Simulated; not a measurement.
# B2Br4: results and run times by method

B2Br4 has 6 atoms, and is taken here with a charge of +1 and with spin multiplicity 2. A run at the PBE0-D4/def2-TZVP level (254 basis functions) took 12 s, on 4 threads of an Intel Xeon 6975P-C (Granite Rapids).

Neighbour distances: B–Br 1.91 Å, B–B 1.68 Å. Single points, computed with an electronic-structure code. Settings: def2-TZVP (254 functions); unrestricted; no search from other starts. Hardware for each run: 4 threads of an Intel Xeon 6975P-C (Granite Rapids).

| Method | Energy (hartree) | Wall time | Notes |
| --- | --- | --- | --- |
| PBE-D4 | −10344.52068 | 3.6 s | started from an earlier run |
| PBE0-D4 | −10344.86522 | 12 s |  |
| r²SCAN0-D4 | −10346.01460 | 13 s | started from an earlier run |

No ratio to PBE-D4 is drawn for PBE0-D4 or r²SCAN0-D4, because of different settings or a start from an earlier run.

The PBE0-D4 run was launched with `dft run in.yaml --threads 4 --pin off --events-out ev --progress --plain --max-ram 8704MiB`.

Times are wall-clock times, each measured once on a shared host, where other jobs can slow it. The times of the program are those of a development build of December 2026. The results hold for the settings shown, and need not be converged.
